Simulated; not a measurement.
# How long does CCSD(T) take for TiH2Cl2?

TiH2Cl2 has 5 atoms, and is taken here with a charge of +1 and with spin multiplicity 2. A run at the CCSD(T)/def2-TZVPP level (176 basis functions) finished in 5.9 min, on 4 threads of an Arm Neoverse V2, building on an earlier run. Every run below took under ten minutes.

Neighbour distances: Ti–Cl 2.17 Å, Ti–H 1.69 Å. Single points, computed with an electronic-structure code. Settings: unrestricted; no search from other starts; started from an earlier run. Each run used 4 threads of an Arm Neoverse V2.
- PBE-D4 (def2-TZVP, 131 functions): 3.7 s; energy −1770.19260 hartree
- r²SCAN-D4 (def2-TZVP, 131 functions): 4.8 s; energy −1770.68681 hartree
- PBE0-D4 (def2-TZVP, 131 functions): 5.5 s; energy −1770.25266 hartree
- CCSD(T) (def2-TZVPP, 176 functions; 15 frozen orbitals): 5.9 min; energy −1769.14368 hartree, correlation energy −0.86448 hartree

No ratio to PBE-D4/def2-TZVP is drawn for r²SCAN-D4/def2-TZVP, PBE0-D4/def2-TZVP or CCSD(T)/def2-TZVPP, because of different settings or a start from an earlier run. ⟨S²⟩ of the unrestricted determinant reaches 1.30, against 0.75 for a pure spin state. The T1 diagnostic reaches 0.057, so coupled cluster is less dependable here than usual.

The CCSD(T)/def2-TZVPP run was launched with `dft run in.yaml --threads 4 --pin off --events-out ev --progress --plain --max-ram 3916MiB`.

Each time is the wall time of a single run on a shared host, where other jobs can slow it. The times of the program are those of a development build of December 2026. Results belong to these settings; their convergence is not shown here.
